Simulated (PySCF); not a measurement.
# C9H16O: results and run times by method

C9H16O (SMILES COC12CCCC1CCC2) has 26 atoms, and is taken here as neutral and with spin multiplicity 1. An NMR calculation at the PBE0/pcSseg-1 level (250 basis functions) needed 3.0 min in PySCF, on 1 thread of an AMD EPYC. Every run below took under five minutes.

Neighbour distances: C–O 1.39 to 1.42 Å, C–C 1.52 to 1.56 Å, C–H 1.10 to 1.11 Å. NMR calculations, run with PySCF 2.14.0 (with in-house routines). Settings: pcSseg-1 (250 functions); density fitting. Hardware for each run: 1 thread of an AMD EPYC.
- PBE0 (also field gradients and fields on a grid): 3.0 min; mean C shielding 140.4 ppm, mean H shielding 29.48 ppm, HOMO–LUMO gap 8.56 eV
- ωB97X-D: 3.1 min; mean C shielding 140.7 ppm, mean H shielding 29.62 ppm, HOMO–LUMO gap 12.28 eV

No ratio is drawn from the two times, since the runs differ in settings.

Each time is the wall time of a single run on a host shared with other jobs, which makes it rough. Results belong to these settings; their convergence is not shown here.
